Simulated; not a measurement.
The cost of calculations on CBr3F

CBr3F (SMILES FC(Br)(Br)Br) has 5 atoms, and is taken here as neutral and with spin multiplicity 3, which need not be its ground state. A run at the PBE0/def2-TZVPD level (248 basis functions) finished in 5.0 min, on 2 threads of an Arm Neoverse N1.

Neighbour distances: C–Br 1.96 Å, C–F 1.33 Å. Single point, computed with an electronic-structure code. Settings: def2-TZVPD (248 functions); unrestricted. PBE0 took 5.0 min on 2 threads of an Arm Neoverse N1. Result: energy −7859.27121 hartree.

Another geometry was used too. Neighbour distances: C–Br 1.95 Å, C–F 1.32 Å. Single point, run with an electronic-structure code. Settings: def2-SVP (124 functions); unrestricted; no search from other starts. r²SCAN-D4 took 12 s on 2 threads of an Arm Neoverse N1. Result: energy −7859.11689 hartree.

The PBE0/def2-TZVPD run was launched with:
    dft run input.yaml --threads 2 --pin off --max-ram 4350MiB --events-out events.jsonl --progress --plain --runs-dir runs

Each time is the wall time of a single run on a shared host, where other jobs can slow it. The program was a development build of December 2026, and later builds may differ in speed. Unless noted, its times include a search for a lower state from other starts. Results belong to these settings; their convergence is not shown here.
